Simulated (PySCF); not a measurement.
# CH7AlFN: results and run times by method

CH7AlFN (SMILES [CH3][AlH-]([NH3+])[F]) has 11 atoms, and is taken here as neutral and with spin multiplicity 1. An NMR calculation at the B3LYP/pcSseg-2 level (249 basis functions) took 17 s in PySCF, on 1 thread of an Arm Neoverse V2. Every run below took under a minute.

Neighbour distances include: Al–F 1.70 Å, Al–N 2.06 Å, Al–C 1.96 Å, Al–H 1.60 Å. NMR calculations, run with PySCF 2.14.0 (with in-house routines). Settings: pcSseg-2 (249 functions); density fitting. Hardware for each run: 1 thread of an Arm Neoverse V2.

| Method | Mean C shielding (ppm) | Mean H shielding (ppm) | HOMO–LUMO gap (eV) | Wall time |
| --- | --- | --- | --- | --- |
| OPBE | 196.4 | 30.26 | 4.79 | 24 s |
| PBE | 191.6 | 30.19 | 4.71 | 22 s |
| B3LYP | 191.2 | 30.36 | 6.23 | 17 s |
| PBE0 | 195.9 | 30.21 | 6.78 | 16 s |
| ωB97X-D | 196.1 | 30.32 | 10.47 | 22 s |

On like hardware and at like settings, PBE0 took about 0.72 times as long as PBE. A ratio under one can come from fewer iterations or a quieter host.

Times are wall-clock times, each measured once on a shared host, where other jobs can slow it. The results hold for the settings shown, and need not be converged.
